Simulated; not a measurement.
What PBE and r²SCAN cost for CuCdO3

The system is a crystal of composition CuCdO3. A run at the r²SCAN level (5 atoms, 10×10×10 k mesh) needed 28 s, on 1 thread of an Arm Neoverse N1.

Cell: 5 atoms, space group Pm-3m, edges of 3.802 Å, angles of 90°, 10.99 Å³ per atom. Single points with forces and stress, computed with an electronic-structure code. Settings: a 10×10×10 k mesh; no spin polarisation. Each one ran with 1 thread of an Arm Neoverse N1.

Method  Basis        Gap (eV)  Pressure (GPa)  Wall time  Notes
PBE+U   PAW, 420 eV  none      1.5             17 s       U = 4 eV on Cu
r²SCAN  PAW, 500 eV  none      −7.5            28 s

No cost ratio is given, since the runs differ in settings.

The r²SCAN run was launched with:
    dft run input.yaml --threads 1 --pin off --max-ram 2560MiB --backend cpu --events-out ev --progress --plain --runs-dir out

Each time is the wall time of a single run on a shared host, where other jobs can slow it. The program was a development build of December 2026, and later builds may differ in speed. The results hold for the settings shown, and need not be converged.
